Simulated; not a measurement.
# What HF and r²SCAN cost for C2H8BNNa

C2H8BNNa has 13 atoms, and is taken here with a charge of +1 and with spin multiplicity 1. A run at the r²SCAN-D4/def2-SVP level (111 basis functions) needed 2.4 s, on 2 threads of an Arm Neoverse V1.

Neighbour distances include: Na–N 2.30 Å, Na–C 2.85 to 2.97 Å, C–N 1.47 Å, C–C 1.52 Å. Single points, run with an electronic-structure code. Hardware for each run: 2 threads of an Arm Neoverse V1.

| Method | Basis | Energy (hartree) | Wall time | Notes |
| --- | --- | --- | --- | --- |
| r²SCAN-D4 | def2-SVP (111 functions) | −322.41536 | 2.4 s | no search from other starts |
| HF | STO-3G (37 functions) | −317.40257 | 0.16 s |  |

No ratio is drawn from the two times, since the runs differ in settings.

The r²SCAN-D4/def2-SVP run was launched with `dft run input.yaml --threads 2 --pin off --max-ram 4350MiB --events-out events.jsonl --progress --plain --runs-dir runs`.

Each time is the wall time of a single run on a host shared with other jobs, which makes it rough. The program was a development build of December 2026, and later builds may differ in speed. Unless noted, its times include a search for a lower state from other starts. Results belong to these settings; their convergence is not shown here.
